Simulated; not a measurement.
# C2H8InNO2: results and run times by method

C2H8InNO2 has 14 atoms, and is taken here with a charge of +1 and with spin multiplicity 2. A run at the r²SCAN/def2-SVP level (136 basis functions) finished in 14 s, on 8 threads of an Arm Neoverse V1. Every run below took under a minute.

Neighbour distances include: In–O 1.97 to 1.98 Å, In–N 2.01 Å, C–O 1.40 to 1.41 Å, N–H 1.01 Å. Single points, run with an electronic-structure code. Settings: core potential. Each one ran with 8 threads of an Arm Neoverse V1.

| Method | Basis | Energy (hartree) | Wall time | Notes |
| --- | --- | --- | --- | --- |
| wPBEh | def2-TZVPP (317 functions) | −475.85276 | 47 s | unrestricted |
| r²SCAN | def2-SVP (136 functions) | −475.72223 | 14 s | restricted open-shell |

No cost ratio is given, since the runs differ in settings.

The r²SCAN/def2-SVP run was launched with `dft run in.yaml --threads 8 --pin off --events-out ev --progress --plain --max-ram 18278MiB`.

Each time is the wall time of a single run on a shared host, where other jobs can slow it. The program was a development build of December 2026, and later builds may differ in speed. Unless noted, its times include a search for a lower state from other starts. Results belong to these settings; their convergence is not shown here.
